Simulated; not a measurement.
# CH6FInOSi: results and run times by method

CH6FInOSi has 11 atoms, and is taken here as neutral and with spin multiplicity 1. A run at the CCSD(T)/def2-TZVPP level (269 basis functions) needed 7.3 min, on 4 threads of an Arm Neoverse V1. Every run below took under ten minutes.

Neighbour distances include: In–O 2.15 Å, Si–F 1.65 Å, Si–O 2.00 Å, Si–C 1.87 Å. Single points, computed with an electronic-structure code. Settings: core potential. Each one ran with 4 threads of an Arm Neoverse V1.

| Method | Basis | Energy (hartree) | Correlation energy (hartree) | HOMO–LUMO gap (eV) | Dipole (D) | Wall time | Notes |
| --- | --- | --- | --- | --- | --- | --- | --- |
| PBE-D4 | def2-TZVPP (269 functions) | −696.25908 | – | 3.86 | 5.20 | 3.5 s | also forces |
| r²SCAN-D4 | def2-TZVPP (269 functions) | −696.57738 | – | 4.33 | 5.23 | 7.5 s | also forces |
| PBE0-D4 | def2-TZVPP (269 functions) | −696.28956 | – | 5.57 | – | 4.6 s |  |
| ωB97M-V | def2-TZVPP (269 functions) | −696.48436 | – | 9.12 | 5.43 | 16 s | also forces |
| ωB97X-V | def2-TZVPP (269 functions) | −696.49185 | – | 9.40 | – | 11 s |  |
| B2PLYP | def2-TZVPP (269 functions) | −696.16174 | – | – | – | 9.0 s | 12 frozen orbitals |
| MP2 | def2-QZVPP (503 functions) | −695.39096 | −1.34865 | – | – | 35 s | 12 frozen orbitals |
| CCSD(T) | def2-TZVPP (269 functions) | −695.17442 | −1.15287 | – | – | 7.3 min | 12 frozen orbitals |

With matching settings and hardware, r²SCAN-D4/def2-TZVPP took about 2.2 times as long as PBE-D4/def2-TZVPP, and ωB97M-V/def2-TZVPP about 4.6 times. No ratio to PBE-D4/def2-TZVPP is drawn for the other higher levels, since the runs differ in settings.

The CCSD(T)/def2-TZVPP run was launched with `dft run in.yaml --threads 4 --pin off --events-out ev --progress --plain --max-ram 10444MiB`.

Times are wall-clock times, each measured once on a host shared with other jobs, which makes it rough. The program was a development build of December 2026, and later builds may differ in speed. Unless noted, its times include a search for a lower state from other starts. The results hold for the settings shown, and need not be converged.
